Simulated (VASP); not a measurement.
# How long does PBE0 take for AcCuO3?

The system is a crystal of composition AcCuO3. A run at the PBE0 level (5 atoms, 4×4×4 k mesh) took 26 min in VASP, with 4 MPI ranks on an Intel Xeon Platinum 8375C (Ice Lake).

Cell: 5 atoms, space group Pm-3m, edges of 3.955 Å, angles of 90°, 12.37 Å³ per atom. Single points with populations, run with VASP 6.6.1. Settings: spin-polarised.

| Method | Basis | k mesh | Gap (eV) | Pressure (GPa) | Net moment (μB) | Wall time | Hardware | Notes |
| --- | --- | --- | --- | --- | --- | --- | --- | --- |
| PBE+U | PAW (Ac, Cu, O), 600 eV | 6×6×6 | none | −2.2 | 0.00 | 78 s | 1 MPI rank, AMD EPYC 9R14 (Zen 4) | U = 4 eV on Cu |
| r²SCAN+U | PAW (Ac, Cu, O), 800 eV | 6×6×6 | none | −5.6 | 0.01 | 7.1 min | 1 MPI rank, AMD EPYC 7R43 (Zen 3) | U = 2 eV on Cu |
| PBE0 | PAW (Ac, Cu, O), 520 eV | 4×4×4 | none | −5.7 | 0.62 | 26 min | 4 MPI ranks, Intel Xeon Platinum 8375C (Ice Lake) | also fields on a grid |

No ratio to PBE+U is drawn for r²SCAN+U or PBE0, since the runs differ in hardware and settings. The times of r²SCAN+U and PBE0 include a first step with PBE, which took 1.8 min and 24 s.

Each step of the PBE0 run was launched with `mpirun -np 4 vasp_std > vasp.out`.

Times are wall-clock times, each measured once on a shared host, where other jobs can slow it. Results belong to these settings; their convergence is not shown here.
